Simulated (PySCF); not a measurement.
What PBE and CCSD(T) cost for LaHOF2

LaHOF2 has 5 atoms, and is taken here as neutral and with spin multiplicity 1. A run at the CCSD(T)/def2-TZVPP level (163 basis functions) finished in 5.7 min in PySCF, on 2 threads of an Intel Xeon Platinum 8488C (Sapphire Rapids). Every run below took under ten minutes.

Neighbour distances: La–F 2.15 Å, La–O 2.16 Å, O–H 0.95 Å. Single points, computed with PySCF 2.14.0. Settings: def2-TZVPP (163 functions); density fitting; core potential. Each one ran with 2 threads of an Intel Xeon Platinum 8488C (Sapphire Rapids).

Method     Energy (hartree)  Correlation energy (hartree)  HOMO–LUMO gap (eV)  Dipole (D)  Wall time  Notes
PBE-D4     −307.21149        –                             4.27                3.75        7.8 s
SVWN5      −305.58754        –                             4.41                3.77        5.4 s
r²SCAN-D4  −307.35183        –                             5.13                3.87        11 s
B3LYP-D4   −307.47567        –                             5.97                3.93        6.0 s
PBE0-D4    −307.18043        –                             6.57                3.94        5.4 s
ωB97M-V    −307.30378        –                             10.01               3.99        29 s
B2PLYP     −307.22149        –                             –                   –           6.0 s      3 frozen orbitals
MP2        −306.82928        −1.00035                      –                   –           2.0 s      3 frozen orbitals
CCSD(T)    −306.86115        −1.03223                      –                   –           5.7 min    3 frozen orbitals

At the same numerical settings on the same kind of machine, ωB97M-V took about 3.6 times as long as PBE-D4, B2PLYP about 0.77 times and CCSD(T) about 43 times. A ratio under one can come from fewer iterations or a quieter host. No ratio to PBE-D4 is drawn for MP2, because of a very short run. MP2 gives 97 % of the correlation energy of CCSD(T).

The CCSD(T) run was launched with:
    python input.py

Times are wall-clock times, each measured once on a host shared with other jobs, which makes it rough. Results belong to these settings; their convergence is not shown here.
